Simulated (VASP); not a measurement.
# CeNiZn2 at 3 levels of theory: results, times and hardware

The system is a crystal of composition CeNiZn2. A run at the r²SCAN level (4 atoms, 5×5×5 k mesh) needed 26 min in VASP, with 1 MPI rank on an Intel Xeon Platinum 8488C (Sapphire Rapids).

Cell: 4 atoms, space group P4/mmm, edges of 3.864, 3.864 and 4.919 Å, angles of 90°, 18.37 Å³ per atom. Single points with forces and stress, computed with VASP 6.6.1.

| Method | Basis | k mesh | Gap (eV) | Pressure (GPa) | Wall time | Hardware | Notes |
| --- | --- | --- | --- | --- | --- | --- | --- |
| LDA | PAW (Ce, Ni, Zn), 600 eV | 5×5×4 | none | −6.5 | 2.9 min | 1 MPI rank, Intel Xeon Platinum 8481C (Sapphire Rapids) | no spin polarisation |
| PBE | PAW (Ce, Ni, Zn), 600 eV | 7×7×6 | none | 0.6 | 4.9 min | 1 MPI rank, Intel Xeon | spin-polarised; also populations |
| r²SCAN | PAW (Ce, Ni, Zn), 520 eV | 5×5×5 | none | −2.0 | 26 min | 1 MPI rank, Intel Xeon Platinum 8488C (Sapphire Rapids) | spin-polarised; also bands on a path and populations |

No ratio to PBE is drawn for r²SCAN, since the runs differ in hardware and settings.

The r²SCAN run was launched with `mpirun -np 1 vasp_std > vasp.out`.

Times are wall-clock times, each measured once on a shared host, where other jobs can slow it. Some runs may not have reached the lowest state. The results hold for the settings shown, and need not be converged.
